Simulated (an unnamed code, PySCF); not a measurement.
# Timings for C5H11N: CCSD(T) and more

C5H11N (SMILES CCN=C(C)C) has 17 atoms, and is taken here as neutral and with spin multiplicity 1. A run at the CCSD(T)/def2-SVP level (139 basis functions) finished in 21 s in the unnamed code, on 4 threads of an Arm Neoverse V2.

Neighbour distances: C–N 1.26 to 1.44 Å, C–C 1.50 to 1.52 Å, C–H 1.09 to 1.10 Å. NMR calculations, run with PySCF 2.14.0 (with in-house routines). Settings: density fitting. Each run used 1 thread of an Intel Xeon Platinum 8488C (Sapphire Rapids).
- BLYP (STO-3G, 41 functions): mean C shielding 183.1 ppm, mean H shielding 31.24 ppm, HOMO–LUMO gap 4.47 eV
- PBE0 (pcSseg-1, 157 functions; also field gradients): mean C shielding 128.5 ppm, mean H shielding 29.70 ppm, HOMO–LUMO gap 7.07 eV

Another geometry was used too. Neighbour distances: C–N 1.29 to 1.45 Å, C–C 1.51 to 1.53 Å, C–H 1.11 to 1.12 Å. Single points, computed with the unnamed code. Hardware for each run: 4 threads of an Arm Neoverse V2.
- MP2 (def2-TZVPP, 340 functions; 6 frozen orbitals): 6.9 s; energy −251.33859 hartree, correlation energy −1.06975 hartree
- CCSD(T) (def2-SVP, 139 functions; 6 frozen orbitals): 21 s; energy −250.97392 hartree, correlation energy −0.98004 hartree

No cost ratio is given, since the runs differ in settings.

Neighbour distances: C–N 1.26 to 1.44 Å, C–C 1.50 to 1.52 Å, C–H 1.09 to 1.10 Å. Single point, computed with the unnamed code. Settings: def2-SVP (139 functions); no search from other starts. r²SCAN-D4 took 1.4 s on 4 threads of an Arm Neoverse V2. Result: energy −251.54874 hartree.

The CCSD(T)/def2-SVP run was launched with `dft run input.yaml --threads 4 --pin off --max-ram 8700MiB --events-out events.jsonl --progress --plain --runs-dir runs`.

Each time is the wall time of a single run on a host shared with other jobs, which makes it rough. The times of the unnamed code are those of a development build of December 2026. Unless noted, its times include a search for a lower state from other starts. The results hold for the settings shown, and need not be converged.
